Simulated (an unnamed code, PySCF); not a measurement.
# How long does G₀W₀@HF take for AlBHSeF?

AlBHSeF (SMILES F[B]1[AlH][Se]1) has 5 atoms, and is taken here as neutral and with spin multiplicity 1. A run at the G₀W₀@HF/aug-pc-1 level (118 basis functions) needed 79 s in PySCF, on 1 thread of an Intel Xeon at 2.5 GHz (Skylake/Cascade Lake).

Neighbour distances include: Al–Se 2.41 Å, B–Se 1.97 Å, Al–B 2.01 Å, B–F 1.35 Å. Single points, run with PySCF 2.14.0. Each one ran with 1 thread of an Intel Xeon at 2.5 GHz (Skylake/Cascade Lake).

| Method | Basis | Energy (hartree) | Correlation energy (hartree) | HOMO–LUMO gap (eV) | Wall time |
| --- | --- | --- | --- | --- | --- |
| MP2 | 3-21G (56 functions) | −2753.42843 | −0.27070 | – | 4.2 s |
| G₀W₀@HF | aug-pc-1 (118 functions) | – | – | 8.60 | 79 s |

No cost ratio is given, since the runs differ in settings. The GW gap is that between quasiparticle levels. A busy host probably lengthened the run of MP2/3-21G.

Neighbour distances at the start include: Al–Se 2.38 Å, B–Se 1.98 Å, Al–B 2.02 Å, B–F 1.32 Å. Geometry optimisations, run with the unnamed code. Settings: def2-SVP (83 functions). Each one ran with 1 thread of an Arm Neoverse V2.

| Method | Energy (hartree) | Dipole (D) |
| --- | --- | --- |
| PBE-D4 | −2768.25514 | 1.67 |
| ωB97X-V | −2768.57246 | 2.19 |

The G₀W₀@HF/aug-pc-1 run was launched with `OMP_NUM_THREADS=1 python run.py`.

Each time is the wall time of a single run on a shared host, where other jobs can slow it. The results hold for the settings shown, and need not be converged.
